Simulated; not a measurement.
# C4H5NSe: results and run times by method

C4H5NSe (SMILES Nc1cc[se]c1) has 11 atoms, and is taken here as neutral and with spin multiplicity 1. A run at the CCSD(T)/def2-SVP level (127 basis functions) needed 42 s, on 2 threads of an Intel Xeon at 2.7 GHz. Every run below took under a minute.

Neighbour distances include: C–Se 1.87 to 1.88 Å, C–N 1.40 Å, C–C 1.36 to 1.44 Å, N–H 1.01 to 1.02 Å. Single points, computed with an electronic-structure code. Hardware for each run: 2 threads of an Intel Xeon at 2.7 GHz.

| Method | Basis | Energy (hartree) | Correlation energy (hartree) | Wall time | Notes |
| --- | --- | --- | --- | --- | --- |
| MP2 | def2-TZVPP (273 functions) | −2609.84460 | −1.12285 | 17 s | 14 frozen orbitals |
| CCSD(T) | def2-SVP (127 functions) | −2609.18517 | −0.99777 | 42 s | 14 frozen orbitals |

No cost ratio is given, since the runs differ in settings.

Another geometry was used too. Neighbour distances include: C–Se 1.85 to 1.86 Å, C–N 1.38 Å, C–C 1.35 to 1.43 Å, N–H 1.01 Å. Single point, computed with an electronic-structure code. Settings: def2-SVP (127 functions); no search from other starts. r²SCAN-D4 took 3.6 s on 2 threads of an Intel Xeon at 2.7 GHz. Result: energy −2611.14541 hartree.

The CCSD(T)/def2-SVP run was launched with `dft run input.yaml --threads 2 --pin off --max-ram 4350MiB --events-out events.jsonl --progress --plain --runs-dir runs`.

Each time is the wall time of a single run on a host shared with other jobs, which makes it rough. The times of the program are those of a development build of December 2026. Unless noted, its times include a search for a lower state from other starts. Results belong to these settings; their convergence is not shown here.
